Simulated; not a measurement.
# Timings for Hf3Si2: PBE, r²SCAN and more

The system is a crystal of composition Hf3Si2. A relaxation of cell and atoms at the r²SCAN level (10 atoms, 6×6×10 k mesh) finished in 11 min, on 2 threads of an Arm Neoverse N1.

Starting cell: 10 atoms, space group P4/mbm, edges of 6.990, 6.990 and 3.663 Å, angles of 90°, 17.90 Å³ per atom. Relaxations of cell and atoms, computed with an electronic-structure code. Settings: a 6×6×10 k mesh; no spin polarisation. Each run used 2 threads of an Arm Neoverse N1.
- PBE (plane waves to 420 eV with PAW): 7.7 min; relaxed volume 18.13 Å³/atom, no gap
- PBEsol (plane waves to 420 eV with PAW): 8.8 min; relaxed volume 17.56 Å³/atom, no gap
- r²SCAN (plane waves to 500 eV with PAW): 11 min; relaxed volume 17.94 Å³/atom, no gap

No ratio to PBE is drawn for r²SCAN, since the runs differ in settings.

The r²SCAN run was launched with `dft run input.yaml --threads 2 --pin off --max-ram 5120MiB --backend cpu --events-out ev --progress --plain --runs-dir out`.

Each time is the wall time of a single run on a host shared with other jobs, which makes it rough. The times of the program are those of a development build of December 2026. The results hold for the settings shown, and need not be converged.
